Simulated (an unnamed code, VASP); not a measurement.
Sr32Cl64: results and run times by method

The system is a supercell of composition Sr32Cl64. A run at the HSE06 level (96 atoms, 1×1×1 shifted k mesh) took 94 s in the unnamed code, on one NVIDIA GB300 GPU and 8 threads of an Arm Neoverse V2.

Cell: 96 atoms, edges of 13.816 Å, angles of 90°, 27.47 Å³ per atom. Single points with forces, populations and analysis of states, run with the unnamed code. Settings: a 1×1×1 shifted k mesh; no spin polarisation; symmetry off. Each one ran with one NVIDIA GB300 GPU and 8 threads of an Arm Neoverse V2.

Method  Basis        Gap (eV)  Largest force (eV/Å)  Wall time
r²SCAN  PAW, 500 eV  5.10      0.047                 16 s
HSE06   PAW, 420 eV  5.87      0.038                 94 s

No cost ratio is given, since the runs differ in settings.

Cell: 96 atoms, edges of 13.816 Å, angles of 90°, 27.47 Å³ per atom. Its atoms' positions may differ from those above. Single point with forces and stress, computed with VASP 6.6.1. Settings: plane waves to 400 eV with PAW (Cl, Sr_sv); a 1×1×1 shifted k mesh; no spin polarisation; symmetry off. PBEsol result: gap 4.41 eV, pressure 0.9 GPa, largest force 0.025 eV/Å.

The HSE06 run was launched with:
    dft run in.yaml --threads 8 --pin off --max-ram 118750MiB --runs-dir r --events-out ev --progress --plain --backend cuda --devices 0,

Each time is the wall time of a single run on a host shared with other jobs, which makes it rough. Other jobs may have used the GPU too. The unnamed code was a development build of December 2026, and later builds may differ in speed. Gaps lie between the cell's highest filled and lowest empty level on the k mesh. The results hold for the settings shown, and need not be converged.
